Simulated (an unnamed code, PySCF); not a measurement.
# Timings for C5H5FO: r²SCAN, BHandHLYP and more

C5H5FO (SMILES Cc1cocc1F) has 12 atoms, and is taken here as neutral and with spin multiplicity 1. An NMR calculation at the BHandHLYP level (213 basis functions) finished in PySCF.

Neighbour distances: C–F 1.34 Å, C–O 1.34 to 1.35 Å, C–C 1.36 to 1.49 Å, C–H 1.07 to 1.09 Å. Single points, run with the unnamed code. Hardware for each run: 2 threads of an Intel Xeon at 2.7 GHz.

| Method | Basis | Energy (hartree) | Wall time | Notes |
| --- | --- | --- | --- | --- |
| r²SCAN-D4 | def2-SVP (123 functions) | −368.10278 | 1.9 s | no search from other starts |
| HF | STO-3G (40 functions) | −361.78783 | 0.29 s |  |

No ratio is drawn from the two times, since the runs differ in settings.

Neighbour distances: C–F 1.34 Å, C–O 1.34 to 1.35 Å, C–C 1.36 to 1.49 Å, C–H 1.07 to 1.09 Å. NMR calculation, run with PySCF 2.14.0 (with in-house routines). Settings: Sadlej pVTZ (213 functions); density fitting; BHandHLYP. Result: mean C shielding 83.2 ppm, mean H shielding 27.86 ppm, HOMO–LUMO gap 7.82 eV.

The r²SCAN-D4/def2-SVP run was launched with `dft run input.yaml --threads 2 --pin off --max-ram 4350MiB --events-out events.jsonl --progress --plain --runs-dir runs`.

Each time is the wall time of a single run on a host shared with other jobs, which makes it rough. The times of the unnamed code are those of a development build of December 2026. Unless noted, its times include a search for a lower state from other starts. The results hold for the settings shown, and need not be converged.
